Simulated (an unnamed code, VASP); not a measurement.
# Cu6I6 at 2 levels of theory: results, times and hardware

The system is a slab of composition Cu6I6. A relaxation of the atoms at the r²SCAN level (12 atoms, 6×6×1 k mesh) needed 4.6 min in the unnamed code, on 4 threads of an Intel Xeon 6975P-C (Granite Rapids).

Starting cell: 12 atoms, edges of 4.257, 6.021 and 24.643 Å, angles of 90°. Relaxation of the atoms, run with the unnamed code. Further output: fields on a grid. Settings: plane waves to 500 eV with PAW (an earlier set); a 6×6×1 k mesh; no spin polarisation. r²SCAN took 4.6 min on 4 threads of an Intel Xeon 6975P-C (Granite Rapids). Result: gap 1.99 eV.

Another structure of this composition: 12 atoms, edges of 4.297, 6.077 and 24.743 Å, angles of 90°. Single point with forces and stress, computed with VASP 6.6.1. Settings: plane waves to 520 eV with PAW (Cu, I); a 6×4×1 k mesh; no spin polarisation; PBE. Result: gap 1.48 eV, largest force 0.016 eV/Å.

The r²SCAN run was launched with `dft run input.yaml --threads 4 --pin off --max-ram 10240MiB --backend cpu --events-out ev --progress --plain --runs-dir out`.

Each time is the wall time of a single run on a shared host, where other jobs can slow it. The unnamed code was a development build of December 2026, and later builds may differ in speed. Gaps lie between the cell's highest filled and lowest empty level on the k mesh. Results belong to these settings; their convergence is not shown here.
